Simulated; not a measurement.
# B2N2H6Cl2: results and run times by method

B2N2H6Cl2 (SMILES Cl[B-]1(Cl)[NH2+][BH2-][NH2+]1) has 12 atoms, and is taken here as neutral and with spin multiplicity 1. A run at the CCSD(T)/def2-SVP level (122 basis functions) finished in 11 s, on 2 threads of an Intel Xeon Platinum 8488C (Sapphire Rapids).

Neighbour distances: B–Cl 1.83 Å, B–N 1.58 to 1.61 Å, N–H 1.02 Å, B–H 1.21 Å. Single points, run with an electronic-structure code. Hardware for each run: 2 threads of an Intel Xeon Platinum 8488C (Sapphire Rapids).

| Method | Basis | Energy (hartree) | Correlation energy (hartree) | Wall time | Notes |
| --- | --- | --- | --- | --- | --- |
| MP2 | def2-TZVPP (292 functions) | −1082.07812 | −1.04253 | 7.8 s | 14 frozen orbitals |
| CCSD(T) | def2-SVP (122 functions) | −1081.43446 | −0.88816 | 11 s | 14 frozen orbitals |

No cost ratio is given, since the runs differ in settings.

Another geometry was used too. Neighbour distances: B–Cl 1.82 to 1.83 Å, B–N 1.57 to 1.61 Å, N–H 1.01 Å, B–H 1.18 Å. Single point, computed with an electronic-structure code. Settings: def2-SVP (122 functions); no search from other starts. r²SCAN-D4 took 1.6 s on 2 threads of an Intel Xeon Platinum 8488C (Sapphire Rapids). Result: energy −1082.85569 hartree, HOMO–LUMO gap 8.06 eV.

The CCSD(T)/def2-SVP run was launched with `dft run input.yaml --threads 2 --pin off --max-ram 5220MiB --events-out events.jsonl --progress --plain --runs-dir runs`.

Times are wall-clock times, each measured once on a shared host, where other jobs can slow it. The program was a development build of December 2026, and later builds may differ in speed. Unless noted, its times include a search for a lower state from other starts. The results hold for the settings shown, and need not be converged.
